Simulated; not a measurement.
# C3H5AgN2O at 8 levels of theory: results, times and hardware

C3H5AgN2O has 12 atoms, and is taken here as neutral and with spin multiplicity 1. A run at the CCSD(T)/def2-SVP level (140 basis functions) took 47 s, on 4 threads of an Arm Neoverse V2, building on an earlier run. Every run below took under a minute.

Neighbour distances include: Ag–O 1.97 Å, Ag–C 2.02 Å, C–N 1.36 to 1.38 Å, C–C 1.36 Å. Single points, run with an electronic-structure code. Settings: no search from other starts. Each one ran with 4 threads of an Arm Neoverse V2.

| Method | Basis | Energy (hartree) | Correlation energy (hartree) | HOMO–LUMO gap (eV) | Dipole (D) | Wall time | Notes |
| --- | --- | --- | --- | --- | --- | --- | --- |
| PBE-D4 | def2-TZVP (256 functions) | −448.84795 | – | 2.94 | 9.13 | 2.9 s | core potential; started from an earlier run; also forces |
| r²SCAN-D4 | def2-TZVP (256 functions) | −449.06146 | – | 3.31 | – | 5.5 s | core potential; started from an earlier run |
| HF | STO-3G (62 functions) | −5442.98007 | – | 10.30 | – | 0.35 s |  |
| PBE0-D4 | def2-TZVP (256 functions) | −448.82508 | – | 5.18 | – | 4.2 s | core potential; started from an earlier run |
| r²SCANh-D4 | def2-TZVP (256 functions) | −449.02349 | – | 4.16 | – | 6.5 s | core potential; started from an earlier run |
| ωB97M-V | def2-TZVP (256 functions) | −448.99328 | – | 9.30 | – | 11 s | core potential; started from an earlier run |
| MP2 | def2-TZVP (256 functions) | −448.10604 | −1.63530 | – | – | 4.2 s | 6 frozen orbitals; core potential; started from an earlier run |
| CCSD(T) | def2-SVP (140 functions) | −447.43354 | −1.34307 | – | – | 47 s | 6 frozen orbitals; core potential; started from an earlier run |

No ratio to PBE-D4/def2-TZVP is drawn for the higher levels, since the runs differ in settings.

The CCSD(T)/def2-SVP run was launched with `dft run in.yaml --threads 4 --pin off --events-out ev --progress --plain --max-ram 4787MiB`.

Each time is the wall time of a single run on a host shared with other jobs, which makes it rough. The times of the program are those of a development build of December 2026. The results hold for the settings shown, and need not be converged.
